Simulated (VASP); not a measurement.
Timings for Pr2SeO2: PBE, r²SCAN and more

The system is a crystal of composition Pr2SeO2. A run at the r²SCAN+U level (5 atoms, 5×5×3 k mesh) needed 34 min in VASP, with 1 MPI rank on an AMD EPYC (Zen 5).

Cell: 5 atoms, space group P-3m1, edges of 4.054, 4.054 and 6.906 Å, angles of 90°, 90° and 120°, 19.66 Å³ per atom. Single points with forces, stress and populations, run with VASP 6.6.1. Settings: a 5×5×3 k mesh; spin-polarised.

Method    Basis                    Gap (eV)  Pressure (GPa)  Largest force (eV/Å)  Net moment (μB)  Wall time  Hardware                           Notes
LDA+U     PAW (O, Pr, Se), 600 eV  none      −8.5            1.223                 0.00             7.8 min    1 MPI rank, AMD EPYC (Zen 5)       U = 1 eV on Pr
PBE+U     PAW (O, Pr, Se), 600 eV  0.02      −0.3            0.923                 0.00             19 min     1 MPI rank, AMD EPYC 7R13 (Zen 3)  U = 8 eV on Pr; also fields on a grid
r²SCAN+U  PAW (O, Pr, Se), 800 eV  2.36      −0.2            0.911                 4.00             34 min     1 MPI rank, AMD EPYC (Zen 5)       U = 4 eV on Pr

No ratio to PBE+U is drawn for r²SCAN+U, since the runs differ in hardware and settings. The forces show that the atoms are well away from equilibrium. The time of r²SCAN+U includes a first step with PBE, which took 22 min. A busy host probably lengthened the run of PBE+U.

Each step of the r²SCAN+U run was launched with:
    mpirun -np 1 vasp_std > vasp.out

Each time is the wall time of a single run on a shared host, where other jobs can slow it. Gaps are read on the k mesh, which can miss the band edges. Some runs may not have reached the lowest state. The results hold for the settings shown, and need not be converged.
